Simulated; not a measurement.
# What LDA and CCSD(T) cost for AlSiPH6O

AlSiPH6O (SMILES O[P]([AlH2])[SiH3]) has 10 atoms, and is taken here as neutral and with spin multiplicity 1. A run at the CCSD(T)/def2-TZVPP level (241 basis functions) finished in 9.9 min, on 2 threads of an Arm Neoverse V1.

Neighbour distances include: Si–P 2.25 Å, Al–P 2.32 Å, P–O 1.68 Å, Si–H 1.49 Å. Single points, computed with an electronic-structure code. Each run used 2 threads of an Arm Neoverse V1.

| Method | Basis | Energy (hartree) | Correlation energy (hartree) | HOMO–LUMO gap (eV) | Dipole (D) | Wall time | Notes |
| --- | --- | --- | --- | --- | --- | --- | --- |
| LDA | def2-TZVPP (241 functions) | −948.10914 | – | 3.09 | – | 2.3 s |  |
| BLYP-D4 | def2-TZVPP (241 functions) | −952.16463 | – | 3.21 | – | 3.9 s |  |
| B97M-V | def2-TZVPP (241 functions) | −951.93277 | – | 3.67 | – | 17 s |  |
| r²SCAN-D4 | def2-TZVPP (241 functions) | −952.05110 | – | 3.70 | 0.98 | 9.5 s | also forces |
| HF | def2-TZVPP (241 functions) | −950.01206 | – | – | 0.67 | 6.0 s | also forces |
| HSE06-D4 | def2-TZVPP (241 functions) | −951.70169 | – | 4.26 | – | 6.0 s |  |
| LC-ωPBE | def2-TZVPP (241 functions) | −951.84629 | – | 9.51 | – | 4.8 s |  |
| PBE0-D4 | def2-TZVPP (241 functions) | −951.72555 | – | 5.02 | – | 6.0 s |  |
| PBE-QIDH | def2-TZVPP (241 functions) | −951.44626 | – | – | – | 11 s | 16 frozen orbitals |
| MP2 | def2-QZVPP (447 functions) | −950.69065 | −0.64872 | – | – | 38 s | 16 frozen orbitals |
| RPA@PBE | def2-TZVPP (241 functions) | −951.02239 | −1.07380 | – | – | 9.0 s | 16 frozen orbitals |
| CCSD(T) | def2-TZVPP (241 functions) | −950.69204 | −0.67997 | – | – | 9.9 min | 16 frozen orbitals |

At the same numerical settings on the same kind of machine, PBE-QIDH/def2-TZVPP took about 4.8 times as long as LDA/def2-TZVPP, RPA@PBE/def2-TZVPP about 3.9 times and CCSD(T)/def2-TZVPP about 260 times. No ratio to LDA/def2-TZVPP is drawn for r²SCAN-D4/def2-TZVPP or MP2/def2-QZVPP, since the runs differ in settings.

The CCSD(T)/def2-TZVPP run was launched with `dft run in.yaml --threads 2 --pin off --events-out ev --progress --plain --max-ram 4352MiB`.

Times are wall-clock times, each measured once on a host shared with other jobs, which makes it rough. The times of the program are those of a development build of December 2026. Unless noted, its times include a search for a lower state from other starts. The results hold for the settings shown, and need not be converged.
